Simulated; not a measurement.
What PBE and PBE0 cost for C7H15CuN2

C7H15CuN2 has 25 atoms, and is taken here with a charge of +1 and with spin multiplicity 2. A run at the PBE0-D4/def2-TZVP level (414 basis functions) finished in 6.0 s, on one NVIDIA H100 GPU and 2 threads of an AMD EPYC 7R13 (Zen 3).

Neighbour distances include: Cu–N 2.01 Å, Cu–C 1.99 to 2.42 Å, C–N 1.34 to 1.44 Å, C–C 1.41 to 1.51 Å. Single points, computed with an electronic-structure code. Settings: def2-TZVP (414 functions); unrestricted; no search from other starts; density fitting. Hardware for each run: one NVIDIA H100 GPU and 2 threads of an AMD EPYC 7R13 (Zen 3).

Method   Energy (hartree)  Wall time  Notes
LDA      −2019.48464       6.0 s      started from an earlier run
PBE-D4   −2024.98916       6.0 s      started from an earlier run
PBE0-D4  −2025.01423       6.0 s

No ratio to PBE-D4 is drawn for PBE0-D4, since the runs differ in settings.

The PBE0-D4 run was launched with:
    dft run in.yaml --threads 2 --pin off --events-out ev --progress --plain --max-ram 22528MiB --backend cuda --devices 0, --max-vram 18GiB

Each time is the wall time of a single run on a host shared with other jobs, which makes it rough. Other jobs may have used the GPU too. The times of the program are those of a development build of December 2026. The results hold for the settings shown, and need not be converged.
